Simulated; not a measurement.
# Timings for Tl3Ga: PBE and r²SCAN

The system is a crystal of composition Tl3Ga. A run at the r²SCAN level (8 atoms, 6×6×6 k mesh) took 91 s, on 1 thread of an Intel Xeon at 2.5 GHz (Skylake/Cascade Lake). Every run below took under ten minutes.

Cell: 8 atoms, space group P6_3/mmc, edges of 7.007, 7.007 and 5.431 Å, angles of 90°, 90° and 120°, 28.87 Å³ per atom. Single points with forces and stress, computed with an electronic-structure code. Settings: a 6×6×6 k mesh; no spin polarisation. Each run used 1 thread of an Intel Xeon at 2.5 GHz (Skylake/Cascade Lake).

| Method | Basis | Gap (eV) | Pressure (GPa) | Largest force (eV/Å) | Wall time | Notes |
| --- | --- | --- | --- | --- | --- | --- |
| PBE | PAW, 420 eV | none | 0.0 | 0.002 | 5.1 min | also bands on a path, DOS, Bader charges and populations |
| r²SCAN | PAW, 500 eV | none | −1.2 | 0.030 | 91 s |  |

No cost ratio is given, since the runs differ in settings.

The r²SCAN run was launched with `dft run input.yaml --threads 1 --pin off --max-ram 2560MiB --backend cpu --events-out ev --progress --plain --runs-dir out`.

Times are wall-clock times, each measured once on a host shared with other jobs, which makes it rough. The times of the program are those of a development build of December 2026. Results belong to these settings; their convergence is not shown here.
